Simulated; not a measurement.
# How long does CCSD(T) take for Pb3?

Pb3 has 3 atoms, and is taken here with a charge of −1 and with spin multiplicity 2. A run at the CCSD(T)/def2-SVPD level (96 basis functions) needed 16 s, on 4 threads of an Arm Neoverse V2, building on an earlier run. Every run below took under a minute.

Neighbour distances: Pb–Pb 2.91 to 3.12 Å. Single points, computed with an electronic-structure code. Settings: unrestricted; no search from other starts; core potential; started from an earlier run. Each one ran with 4 threads of an Arm Neoverse V2.

| Method | Basis | Energy (hartree) | Correlation energy (hartree) | Wall time | Notes |
| --- | --- | --- | --- | --- | --- |
| LDA | def2-TZVPD (168 functions) | −578.00050 | – | 2.0 s |  |
| PBE-D4 | def2-TZVPD (168 functions) | −578.85869 | – | 3.5 s |  |
| r²SCAN-D4 | def2-TZVPD (168 functions) | −579.02477 | – | 12 s | also forces |
| CAM-B3LYP-D4 | def2-TZVPD (168 functions) | −578.64426 | – | 15 s |  |
| PBE0-D4 | def2-TZVPD (168 functions) | −578.75703 | – | 13 s |  |
| ωB97M-V | def2-TZVPD (168 functions) | −578.51632 | – | 52 s |  |
| B2PLYP | def2-TZVPD (168 functions) | −578.07972 | – | 11 s | 12 frozen orbitals |
| MP2 | def2-TZVPD (168 functions) | −576.81013 | −1.20707 | 8.0 s | 12 frozen orbitals |
| RPA@PBE | def2-TZVPD (168 functions) | −577.04332 | −1.49537 | 8.5 s | 12 frozen orbitals |
| CCSD(T) | def2-SVPD (96 functions) | −575.93037 | −0.34001 | 16 s | 12 frozen orbitals |

No ratio to PBE-D4/def2-TZVPD is drawn for the higher levels, because of different settings or a start from an earlier run. The highest filled level lies above zero in at least one run, where the extra charge is then held only by the finite basis. ⟨S²⟩ of the unrestricted determinant reaches 1.25, against 0.75 for a pure spin state.

The CCSD(T)/def2-SVPD run was launched with `dft run in.yaml --threads 4 --pin off --events-out ev --progress --plain --max-ram 3916MiB`.

Each time is the wall time of a single run on a shared host, where other jobs can slow it. The program was a development build of December 2026, and later builds may differ in speed. The results hold for the settings shown, and need not be converged.
